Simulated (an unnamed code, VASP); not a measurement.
# What HSE06 cost for NiTlO2

The system is a crystal of composition NiTlO2. A run at the HSE06 level (8 atoms, 3×3×3 k mesh) finished in 74 s in the unnamed code, on 2 threads of an Arm Neoverse V1.

Cell: 8 atoms, space group R-3m, edges of 5.456, 5.456 and 5.733 Å, angles of 118.4°, 90° and 120°, 15.44 Å³ per atom. Single point with forces, stress, DOS, Bader charges, populations and fields on a grid, computed with the unnamed code. Settings: plane waves to 420 eV with PAW; a 3×3×3 k mesh; no spin polarisation. HSE06 took 74 s on 2 threads of an Arm Neoverse V1. Result: gap 0.12 eV, pressure 12.1 GPa, largest force 2.411 eV/Å.

The forces show that the atoms are well away from equilibrium.

Another cell: 8 atoms, space group R-3m, edges of 5.470, 5.470 and 5.747 Å, angles of 118.4°, 90° and 120°, 15.55 Å³ per atom. Single point with forces, stress and populations, computed with VASP 6.6.1. Settings: plane waves to 520 eV with PAW (Ni, O, Tl_d); a 4×5×4 shifted k mesh; noncollinear spin; PBEsol+SOC. Result: pressure 9.2 GPa, largest force 2.411 eV/Å.

The forces show that the atoms are well away from equilibrium. A busy host probably lengthened the run of PBEsol+SOC.

The HSE06 run was launched with `dft run input.yaml --threads 2 --pin off --max-ram 5120MiB --backend cpu --events-out ev --progress --plain --runs-dir out`.

Each time is the wall time of a single run on a shared host, where other jobs can slow it. The unnamed code was a development build of December 2026, and later builds may differ in speed. Gaps are read on the k mesh, which can miss the band edges. Some runs may not have reached the lowest state. Results belong to these settings; their convergence is not shown here.
